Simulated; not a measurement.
# How long does CCSD(T) take for Cd2TeCl2?

Cd2TeCl2 has 5 atoms, and is taken here as neutral and with spin multiplicity 1. A run at the CCSD(T)/def2-SVP level (124 basis functions) needed 36 s, on 4 threads of an Arm Neoverse V1, building on an earlier run.

Neighbour distances: Cd–Te 2.62 Å, Cd–Cd 3.60 Å, Cd–Cl 2.30 Å. Single points, computed with an electronic-structure code. Settings: no search from other starts; core potential; started from an earlier run. Each one ran with 4 threads of an Arm Neoverse V1.

| Method | Basis | Energy (hartree) | Correlation energy (hartree) | HOMO–LUMO gap (eV) | Dipole (D) | Wall time | Notes |
| --- | --- | --- | --- | --- | --- | --- | --- |
| PBE-D4 | def2-TZVP (204 functions) | −1523.80586 | – | 3.05 | 3.15 | 2.8 s | also forces |
| revPBE-D4 | def2-TZVP (204 functions) | −1524.16032 | – | 3.10 | – | 2.2 s |  |
| r²SCAN-D4 | def2-TZVP (204 functions) | −1524.33788 | – | 3.49 | – | 6.0 s |  |
| HSE06-D4 | def2-TZVP (204 functions) | −1523.86034 | – | 4.06 | – | 4.3 s |  |
| PBE0-D4 | def2-TZVP (204 functions) | −1523.87901 | – | 4.80 | – | 5.0 s |  |
| B2PLYP | def2-TZVP (204 functions) | −1523.44757 | – | – | – | 7.0 s | 14 frozen orbitals |
| MP2 | def2-TZVP (204 functions) | −1521.78466 | −1.82335 | – | – | 3.8 s | 14 frozen orbitals |
| RPA@PBE | def2-TZVP (204 functions) | −1522.34069 | −2.46254 | – | – | 7.0 s | 14 frozen orbitals |
| CCSD(T) | def2-SVP (124 functions) | −1520.69649 | −1.13270 | – | – | 36 s | 14 frozen orbitals |

No ratio to PBE-D4/def2-TZVP is drawn for the higher levels, since the runs differ in settings.

The CCSD(T)/def2-SVP run was launched with `dft run in.yaml --threads 4 --pin off --events-out ev --progress --plain --max-ram 4787MiB`.

Each time is the wall time of a single run on a shared host, where other jobs can slow it. The program was a development build of December 2026, and later builds may differ in speed. The results hold for the settings shown, and need not be converged.
